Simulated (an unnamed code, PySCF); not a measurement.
# Timings for C5H6N4: r²SCAN and more

C5H6N4 (SMILES Cc1nnc(C#N)n1C) has 15 atoms, and is taken here as neutral and with spin multiplicity 1.

Neighbour distances: N–N 1.33 Å, C–N 1.15 to 1.43 Å, C–C 1.40 to 1.48 Å, C–H 1.09 Å. Single points, run with the unnamed code. Each one ran with 4 threads of an Arm Neoverse V2.

| Method | Basis | Energy (hartree) | Wall time | Notes |
| --- | --- | --- | --- | --- |
| r²SCAN-D4 | def2-SVP (156 functions) | −412.57499 | 2.1 s | no search from other starts |
| HF | STO-3G (51 functions) | −405.44235 | 0.22 s |  |

No cost ratio is given, since the runs differ in settings.

Neighbour distances: N–N 1.33 Å, C–N 1.15 to 1.43 Å, C–C 1.40 to 1.48 Å, C–H 1.09 Å. NMR calculation with field gradients, computed with PySCF 2.14.0 (with in-house routines). Settings: pcSseg-1 (183 functions); density fitting; PBE0. Result: mean C shielding 96.5 ppm, mean H shielding 28.55 ppm, HOMO–LUMO gap 6.34 eV.

The r²SCAN-D4/def2-SVP run was launched with `dft run input.yaml --threads 4 --pin off --max-ram 7830MiB --events-out events.jsonl --progress --plain --runs-dir runs`.

Each time is the wall time of a single run on a host shared with other jobs, which makes it rough. The times of the unnamed code are those of a development build of December 2026. Unless noted, its times include a search for a lower state from other starts. Results belong to these settings; their convergence is not shown here.
